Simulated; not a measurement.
# What PBE and B3LYP cost for Na2S

The system is a crystal of composition Na2S. A run at the B3LYP level (6 atoms, 4×4×2 k mesh) needed 9.2 s, on 4 threads of an Arm Neoverse V1.

Cell: 6 atoms, space group P6_3/mmc, edges of 4.439, 4.439 and 5.784 Å, angles of 90°, 90° and 120°, 16.45 Å³ per atom. Single points with forces, stress and populations, computed with an electronic-structure code. Settings: plane waves to 420 eV with PAW; a 4×4×2 k mesh; no spin polarisation. Each one ran with 4 threads of an Arm Neoverse V1.

| Method | Gap (eV) | Pressure (GPa) | Wall time | Notes |
| --- | --- | --- | --- | --- |
| PBE | 2.46 | 10.5 | 0.87 s | also fields on a grid |
| B3LYP | 3.94 | 10.6 | 9.2 s | also DOS and fields on a grid |
| HSE06 | 3.51 | 9.4 | 9.5 s | also DOS |

No ratio to PBE is drawn for B3LYP or HSE06, since the runs differ in settings. From PBE to B3LYP the gap goes from 2.46 to 3.94 eV.

Starting cell: 6 atoms, space group P6_3/mmc, edges of 4.627, 4.627 and 6.474 Å, angles of 90°, 90° and 120°, 20.00 Å³ per atom. Relaxation of cell and atoms, computed with an electronic-structure code. Further output: fields on a grid. Settings: plane waves to 500 eV with PAW; a 6×6×4 k mesh; no spin polarisation. r²SCAN+rVV10 took 26 s on 2 threads of an Arm Neoverse V2. Result: relaxed volume 19.75 Å³/atom, gap 2.48 eV.

The B3LYP run was launched with `dft run input.yaml --threads 4 --pin off --max-ram 8192MiB --backend cpu --events-out ev --progress --plain --runs-dir out`.

Each time is the wall time of a single run on a shared host, where other jobs can slow it. The program was a development build of December 2026, and later builds may differ in speed. Gaps are read on the k mesh, which can miss the band edges. Results belong to these settings; their convergence is not shown here.
